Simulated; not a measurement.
# Timings for NaAlNH3: PBE, CCSD(T) and more

NaAlNH3 has 6 atoms, and is taken here as neutral and with spin multiplicity 1. A run at the CCSD(T)/def2-TZVPP level (147 basis functions) needed 20 s, on 2 threads of an Arm Neoverse V1. Every run below took under a minute.

Neighbour distances include: Na–Al 2.95 Å, Al–N 1.95 Å, Na–N 2.28 Å, Al–H 1.83 Å. Single points, run with an electronic-structure code. Settings: def2-TZVPP (147 functions). Hardware for each run: 2 threads of an Arm Neoverse V1.

| Method | Energy (hartree) | Correlation energy (hartree) | HOMO–LUMO gap (eV) | Wall time | Notes |
| --- | --- | --- | --- | --- | --- |
| PBE-D4 | −460.99765 | – | – | 1.9 s |  |
| r²SCAN-D4 | −461.22607 | – | – | 3.5 s |  |
| B3LYP-D4 | −461.36522 | – | – | 2.4 s |  |
| PBE0-D4 | −461.03659 | – | 2.57 | 2.4 s |  |
| ωB97M-V | −461.26060 | – | – | 9.5 s |  |
| CCSD(T) | −460.52376 | −0.52212 | – | 20 s | 7 frozen orbitals |

On like hardware and at like settings, r²SCAN-D4 took about 1.9 times as long as PBE-D4, ωB97M-V about 5.1 times and CCSD(T) about 11 times.

The CCSD(T) run was launched with `dft run in.yaml --threads 2 --pin off --events-out ev --progress --plain --max-ram 4352MiB`.

Each time is the wall time of a single run on a shared host, where other jobs can slow it. The program was a development build of December 2026, and later builds may differ in speed. Unless noted, its times include a search for a lower state from other starts. The results hold for the settings shown, and need not be converged.
